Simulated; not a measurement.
# C3H7In: results and run times by method

C3H7In (SMILES CC[CH-][InH+]) has 11 atoms, and is taken here as neutral and with spin multiplicity 1. A run at the r²SCAN-D4/def2-SVP level (103 basis functions) needed 1.7 s, on 2 threads of an Arm Neoverse V2. Every run below took under ten seconds.

Neighbour distances: In–C 2.30 Å, C–C 1.50 to 1.53 Å, In–H 2.00 Å, C–H 1.09 to 1.11 Å. Single points, run with an electronic-structure code. Each run used 2 threads of an Arm Neoverse V2.

| Method | Basis | Energy (hartree) | Wall time | Notes |
| --- | --- | --- | --- | --- |
| r²SCAN-D4 | def2-SVP (103 functions) | −308.43528 | 1.7 s | no search from other starts; core potential |
| HF | STO-3G (49 functions) | −5798.95423 | 0.34 s |  |

No cost ratio is given, since the runs differ in settings.

The r²SCAN-D4/def2-SVP run was launched with `dft run input.yaml --threads 2 --pin off --max-ram 4350MiB --events-out events.jsonl --progress --plain --runs-dir runs`.

Times are wall-clock times, each measured once on a host shared with other jobs, which makes it rough. The times of the program are those of a development build of December 2026. Unless noted, its times include a search for a lower state from other starts. Results belong to these settings; their convergence is not shown here.
